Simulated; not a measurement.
# What HF and r²SCAN cost for SiSbNH2F

SiSbNH2F (SMILES [NH2][Sb+]#[Si]F) has 6 atoms, and is taken here with a charge of +1 and with spin multiplicity 1. A run at the r²SCAN-D4/def2-SVP level (82 basis functions) finished in 1.3 s, on 2 threads of an Arm Neoverse V2. Every run below took under ten seconds.

Neighbour distances: Si–Sb 2.74 Å, Sb–N 1.93 Å, Si–F 1.61 Å, N–H 1.01 Å. Single points, computed with an electronic-structure code. Hardware for each run: 2 threads of an Arm Neoverse V2.

| Method | Basis | Energy (hartree) | HOMO–LUMO gap (eV) | Wall time | Notes |
| --- | --- | --- | --- | --- | --- |
| r²SCAN-D4 | def2-SVP (82 functions) | −685.05472 | 0.77 | 1.3 s | no search from other starts; core potential |
| HF | STO-3G (48 functions) | −6689.74363 | – | 0.34 s |  |

No cost ratio is given, since the runs differ in settings.

The r²SCAN-D4/def2-SVP run was launched with `dft run input.yaml --threads 2 --pin off --max-ram 4350MiB --events-out events.jsonl --progress --plain --runs-dir runs`.

Each time is the wall time of a single run on a host shared with other jobs, which makes it rough. The times of the program are those of a development build of December 2026. Unless noted, its times include a search for a lower state from other starts. The results hold for the settings shown, and need not be converged.
